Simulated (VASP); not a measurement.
# Timings for LaAl2Bi2: PBE and HSE06

The system is a crystal of composition LaAl2Bi2. A run at the HSE06 level (5 atoms, 2×2×2 k mesh) took 4.7 min in VASP, with 1 MPI rank on an Intel Xeon Platinum 8488C (Sapphire Rapids). Every run below took under five minutes.

Cell: 5 atoms, space group I4/mmm, edges of 4.774, 4.774 and 6.994 Å, angles of 70°, 70° and 90°, 27.92 Å³ per atom. Single points with forces and stress, run with VASP 6.6.1. Settings: no spin polarisation.
- PBE (plane waves to 500 eV with PAW (Al, Bi_d, La); 8×8×8 mesh; also fields on a grid): 3.3 min with 1 MPI rank on an Intel Xeon; no gap, pressure 3.3 GPa, largest force 0.411 eV/Å
- HSE06 (plane waves to 520 eV with PAW (Al, Bi_d, La); 2×2×2 mesh; PRECFOCK = Fast): 4.7 min with 1 MPI rank on an Intel Xeon Platinum 8488C (Sapphire Rapids); no gap, pressure 1.5 GPa, largest force 1.936 eV/Å

No cost ratio is given, since the runs differ in hardware and settings. The time of HSE06 includes a first step with PBE, which took 21 s.

Each step of the HSE06 run was launched with `mpirun -np 1 vasp_std > vasp.out`.

Each time is the wall time of a single run on a host shared with other jobs, which makes it rough. The 2×2×2 mesh is coarse, and a denser one would cost more. Results belong to these settings; their convergence is not shown here.
